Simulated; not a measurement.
# C2H5AlCl2: results and run times by method

C2H5AlCl2 (SMILES C[CH](Cl)[AlH][Cl]) has 10 atoms, and is taken here as neutral and with spin multiplicity 1. A geometry optimisation at the r²SCAN-D4/def2-SVP level (107 basis functions) needed 34 s, on 2 threads of an Intel Xeon Platinum 8488C (Sapphire Rapids). Every run below took under five minutes.

Neighbour distances at the start include: Al–Cl 2.17 Å, C–Cl 1.77 Å, Al–C 2.03 Å, C–C 1.46 Å. Geometry optimisations, run with an electronic-structure code.

| Method | Basis | Energy (hartree) | Dipole (D) | Wall time | Hardware |
| --- | --- | --- | --- | --- | --- |
| PBE-D4 | def2-SVP (107 functions) | −1241.07852 | 2.71 | 7.0 s | 4 threads, Intel Xeon 6975P-C (Granite Rapids) |
| r²SCAN-D4 | def2-SVP (107 functions) | −1241.57239 | 2.94 | 34 s | 2 threads, Intel Xeon Platinum 8488C (Sapphire Rapids) |
| BHLYP | STO-3G (42 functions) | −1228.27646 | 3.56 | 2.6 min | 1 thread, Intel Xeon at 2.5 GHz (Skylake/Cascade Lake) |

No ratio to PBE-D4/def2-SVP is drawn for r²SCAN-D4/def2-SVP or BHLYP/STO-3G, since the runs differ in hardware and settings. A busy host probably lengthened the run of BHLYP/STO-3G.

The r²SCAN-D4/def2-SVP run was launched with `dft run input.yaml --threads 2 --pin off --max-ram 3072MiB --backend cpu --events-out ev --progress --plain --runs-dir out`.

Times are wall-clock times, each measured once on a shared host, where other jobs can slow it. The program was a development build of December 2026, and later builds may differ in speed. Unless noted, its times include a search for a lower state from other starts. Results belong to these settings; their convergence is not shown here.
